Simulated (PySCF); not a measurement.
# What PBE and B3LYP cost for CH8BrNSi2

CH8BrNSi2 (SMILES C[SiH](N)[SiH2]Br) has 13 atoms, and is taken here as neutral and with spin multiplicity 1. An NMR calculation at the B3LYP/pcSseg-1 level (163 basis functions) took 16 s in PySCF, on 1 thread of an Arm Neoverse V1. Every run below took under a minute.

Neighbour distances include: Si–Br 2.25 Å, Si–Si 2.34 Å, Si–N 1.74 Å, Si–C 1.88 Å. NMR calculations, computed with PySCF 2.14.0 (with in-house routines). Settings: pcSseg-1 (163 functions); density fitting.

| Method | Mean C shielding (ppm) | Mean H shielding (ppm) | HOMO–LUMO gap (eV) | Wall time | Hardware |
| --- | --- | --- | --- | --- | --- |
| BLYP | 178.6 | 29.24 | 4.55 | 22 s | 1 thread, Arm Neoverse V1 |
| PBE | 183.5 | 29.01 | 4.48 | 22 s | 1 thread, Arm Neoverse V1 |
| B3LYP | 182.6 | 29.30 | 6.29 | 16 s | 1 thread, Arm Neoverse V1 |
| PBE0 | 187.9 | 29.14 | 6.67 | 16 s | 1 thread, Arm Neoverse V2 |

On like hardware and at like settings, B3LYP took about 0.73 times as long as PBE. A ratio under one can come from fewer iterations or a quieter host. No ratio to PBE is drawn for PBE0, since the runs differ in hardware.

Each time is the wall time of a single run on a host shared with other jobs, which makes it rough. The results hold for the settings shown, and need not be converged.
